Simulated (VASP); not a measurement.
# The cost of calculations on GaGe7

The system is a crystal of composition GaGe7. A relaxation of cell and atoms at the r²SCAN level (8 atoms, 7×7×7 k mesh) took 76 min in VASP, with 1 MPI rank on an AMD EPYC 7R13 (Zen 3).

Starting cell: 8 atoms, space group P-43m, edges of 5.680 Å, angles of 90°, 22.91 Å³ per atom. Relaxation of cell and atoms, computed with VASP 6.6.1. Settings: plane waves to 600 eV with PAW (Ga_d, Ge_d); a 7×7×7 k mesh; no spin polarisation. r²SCAN took 76 min with 1 MPI rank on an AMD EPYC 7R13 (Zen 3). Result: relaxed volume 22.94 Å³/atom, no gap.

Starting cell: 8 atoms, space group P-43m, edges of 5.783 Å, angles of 90°, 24.18 Å³ per atom. Relaxation of cell and atoms, computed with VASP 6.6.1. Settings: plane waves to 600 eV with PAW (Ga_d, Ge_d); a 7×7×7 k mesh; no spin polarisation. PBE took 13 min with 1 MPI rank on an Intel Xeon Platinum 8488C (Sapphire Rapids). Result: relaxed volume 23.98 Å³/atom, no gap.

The r²SCAN run was launched with `mpirun -np 1 vasp_std > vasp.out`.

Each time is the wall time of a single run on a host shared with other jobs, which makes it rough. Results belong to these settings; their convergence is not shown here.
